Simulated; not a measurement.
C2FNaO at 2 levels of theory: results, times and hardware

C2FNaO has 5 atoms, and is taken here as neutral and with spin multiplicity 1. A run at the r²SCAN-D4/def2-SVP level (71 basis functions) needed 3.9 s, on 1 thread of an AMD EPYC (Zen 3).

Neighbour distances: Na–C 2.17 Å, C–O 1.21 Å, C–C 1.25 Å. No bond of normal length joins C2NaO and F, which come within 1.75 Å. Single points, computed with an electronic-structure code. Each one ran with 1 thread of an AMD EPYC (Zen 3).

Method     Basis                    Energy (hartree)  Wall time  Notes
r²SCAN-D4  def2-SVP (71 functions)  −412.96474        3.9 s      no search from other starts
HF         STO-3G (29 functions)    −406.25866        0.52 s

No cost ratio is given, since the runs differ in settings.

The r²SCAN-D4/def2-SVP run was launched with:
    dft run input.yaml --threads 1 --pin off --max-ram 2610MiB --events-out events.jsonl --progress --plain --runs-dir runs

Times are wall-clock times, each measured once on a host shared with other jobs, which makes it rough. The times of the program are those of a development build of December 2026. Unless noted, its times include a search for a lower state from other starts. The results hold for the settings shown, and need not be converged.
